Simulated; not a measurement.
# Timings for CHFSi: HF and r²SCAN

CHFSi (SMILES F[C]=[SiH-]) has 4 atoms, and is taken here with a charge of −1 and with spin multiplicity 2. A run at the r²SCAN-D4/def2-SVPD level (75 basis functions) needed 6.0 s, on 1 thread of an AMD EPYC (Zen 3).

Neighbour distances: Si–C 1.74 Å, C–F 1.59 Å, Si–H 1.52 Å. Single points, computed with an electronic-structure code. Settings: unrestricted. Each run used 1 thread of an AMD EPYC (Zen 3).

| Method | Basis | Energy (hartree) | Wall time | Notes |
| --- | --- | --- | --- | --- |
| r²SCAN-D4 | def2-SVPD (75 functions) | −427.60281 | 6.0 s | no search from other starts |
| HF | STO-3G (20 functions) | −421.20004 | 0.94 s |  |

No cost ratio is given, since the runs differ in settings. The highest filled level lies above zero in at least one run, where the extra charge is then held only by the finite basis. ⟨S²⟩ of the unrestricted determinant reaches 1.47, against 0.75 for a pure spin state.

The r²SCAN-D4/def2-SVPD run was launched with `dft run input.yaml --threads 1 --pin off --max-ram 2610MiB --events-out events.jsonl --progress --plain --runs-dir runs`.

Each time is the wall time of a single run on a shared host, where other jobs can slow it. The times of the program are those of a development build of December 2026. Unless noted, its times include a search for a lower state from other starts. The results hold for the settings shown, and need not be converged.
